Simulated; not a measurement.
# C2P2 at 2 levels of theory: results, times and hardware

C2P2 (SMILES [C]=C1P=P1) has 4 atoms, and is taken here as neutral and with spin multiplicity 1. A run at the r²SCAN-D4/def2-SVP level (64 basis functions) needed 1.6 s, on 1 thread of an Arm Neoverse V1.

Neighbour distances: P–P 2.00 Å, C–P 1.87 Å, C–C 1.26 Å. Single points, run with an electronic-structure code. Each one ran with 1 thread of an Arm Neoverse V1.

| Method | Basis | Energy (hartree) | Wall time | Notes |
| --- | --- | --- | --- | --- |
| r²SCAN-D4 | def2-SVP (64 functions) | −758.37442 | 1.6 s | no search from other starts |
| HF | STO-3G (28 functions) | −748.41736 | 0.14 s |  |

No ratio is drawn from the two times, since the runs differ in settings.

The r²SCAN-D4/def2-SVP run was launched with `dft run input.yaml --threads 1 --pin off --max-ram 2610MiB --events-out events.jsonl --progress --plain --runs-dir runs`.

Times are wall-clock times, each measured once on a host shared with other jobs, which makes it rough. The times of the program are those of a development build of December 2026. Unless noted, its times include a search for a lower state from other starts. Results belong to these settings; their convergence is not shown here.
